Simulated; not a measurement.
# Timings for CH2SiTe: PBE, CCSD(T) and more

CH2SiTe has 5 atoms, and is taken here as neutral and with spin multiplicity 1. A run at the CCSD(T)/def2-TZVPP level (151 basis functions) took 32 s, on 2 threads of an Arm Neoverse V1. Every run below took under a minute.

Neighbour distances: Si–Te 2.43 Å, C–Te 2.19 Å, Si–C 1.88 Å, C–H 1.09 Å. Single points, run with an electronic-structure code. Settings: def2-TZVPP (151 functions); core potential. Each one ran with 2 threads of an Arm Neoverse V1.

| Method | Energy (hartree) | Correlation energy (hartree) | HOMO–LUMO gap (eV) | Wall time | Notes |
| --- | --- | --- | --- | --- | --- |
| PBE-D4 | −596.62718 | – | – | 1.8 s |  |
| r²SCAN-D4 | −596.87838 | – | – | 3.7 s |  |
| B3LYP-D4 | −596.94168 | – | – | 2.5 s |  |
| PBE0-D4 | −596.67021 | – | 4.06 | 2.4 s |  |
| ωB97M-V | −596.75835 | – | – | 8.0 s |  |
| CCSD(T) | −595.70971 | −0.75401 | – | 32 s | 10 frozen orbitals |

With matching settings and hardware, r²SCAN-D4 took about 2.1 times as long as PBE-D4, ωB97M-V about 4.6 times and CCSD(T) about 18 times.

The CCSD(T) run was launched with `dft run in.yaml --threads 2 --pin off --events-out ev --progress --plain --max-ram 4352MiB`.

Times are wall-clock times, each measured once on a host shared with other jobs, which makes it rough. The times of the program are those of a development build of December 2026. Unless noted, its times include a search for a lower state from other starts. Results belong to these settings; their convergence is not shown here.
